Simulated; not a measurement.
# C2H12B9 at 3 levels of theory: results, times and hardware

C2H12B9 has 23 atoms, and is taken here with a charge of −1 and with spin multiplicity 3, which need not be its ground state. A run at the PBE0-D4/def2-SVP level (214 basis functions) finished in 29 s, on 4 threads of an Arm Neoverse N1. Every run below took under a minute.

Neighbour distances include: C–C 1.55 Å, B–C 1.62 to 1.72 Å, B–B 1.76 to 1.86 Å, C–H 1.09 Å. Single points, run with an electronic-structure code. Settings: def2-SVP (214 functions); unrestricted; no search from other starts. Each one ran with 4 threads of an Arm Neoverse N1.
- PBE-D4 (started from an earlier run): 15 s; energy −306.44272 hartree
- r²SCAN-D4 (started from an earlier run): 28 s; energy −306.70538 hartree
- PBE0-D4: 29 s; energy −306.52394 hartree

No ratio to PBE-D4 is drawn for r²SCAN-D4 or PBE0-D4, because of different settings or a start from an earlier run. The highest filled level lies above zero in at least one run, where the extra charge is then held only by the finite basis.

The PBE0-D4 run was launched with `dft run in.yaml --threads 4 --pin off --events-out ev --progress --plain --max-ram 6963MiB`.

Each time is the wall time of a single run on a host shared with other jobs, which makes it rough. The times of the program are those of a development build of December 2026. The results hold for the settings shown, and need not be converged.
